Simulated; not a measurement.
# How long does PBE0 take for C2H5FO2Si?

C2H5FO2Si (SMILES C[SiH](F)OC=O) has 11 atoms, and is taken here as neutral and with spin multiplicity 3, which need not be its ground state. A run at the PBE0/def2-SVPD level (173 basis functions) needed 14 s, on 2 threads of an Intel Xeon at 2.7 GHz. Every run below took under a minute.

Neighbour distances include: Si–F 1.62 Å, Si–O 1.71 Å, Si–C 1.84 Å, C–O 1.20 to 1.33 Å. Single point, run with an electronic-structure code. Settings: def2-SVPD (173 functions); unrestricted. PBE0 took 14 s on 2 threads of an Intel Xeon at 2.7 GHz. Result: energy −618.15066 hartree.

Another geometry was used too. Neighbour distances include: Si–F 1.60 Å, Si–O 1.67 Å, Si–C 1.89 Å, C–O 1.19 to 1.31 Å. Single point, run with an electronic-structure code. Settings: def2-SVP (113 functions); unrestricted; no search from other starts. r²SCAN-D4 took 5.1 s on 2 threads of an Intel Xeon at 2.7 GHz. Result: energy −618.40098 hartree.

The PBE0/def2-SVPD run was launched with `dft run input.yaml --threads 2 --pin off --max-ram 4350MiB --events-out events.jsonl --progress --plain --runs-dir runs`.

Times are wall-clock times, each measured once on a shared host, where other jobs can slow it. The program was a development build of December 2026, and later builds may differ in speed. Unless noted, its times include a search for a lower state from other starts. The results hold for the settings shown, and need not be converged.
